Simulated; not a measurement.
# C2H10BN: results and run times by method

C2H10BN (SMILES C[BH-](C)[NH3+]) has 14 atoms, and is taken here as neutral and with spin multiplicity 3, which need not be its ground state. A run at the PBE0/def2-TZVPD level (238 basis functions) needed 32 s, on 2 threads of an Intel Xeon Platinum 8175M (Skylake).

Neighbour distances include: B–N 1.68 Å, B–C 1.62 Å, N–H 1.02 Å, C–H 1.10 to 1.11 Å. Single point, computed with an electronic-structure code. Settings: def2-TZVPD (238 functions); unrestricted. PBE0 took 32 s on 2 threads of an Intel Xeon Platinum 8175M (Skylake). Result: energy −161.49038 hartree.

Another geometry was used too. Neighbour distances include: B–N 1.67 Å, B–C 1.62 Å, N–H 1.01 Å, C–H 1.09 Å. Single point, run with an electronic-structure code. Settings: def2-SVP (106 functions); unrestricted; no search from other starts. r²SCAN-D4 took 4.5 s on 2 threads of an Intel Xeon Platinum 8175M (Skylake). Result: energy −161.37367 hartree.

The PBE0/def2-TZVPD run was launched with `dft run input.yaml --threads 2 --pin off --max-ram 4350MiB --events-out events.jsonl --progress --plain --runs-dir runs`.

Each time is the wall time of a single run on a host shared with other jobs, which makes it rough. The program was a development build of December 2026, and later builds may differ in speed. Unless noted, its times include a search for a lower state from other starts. The results hold for the settings shown, and need not be converged.
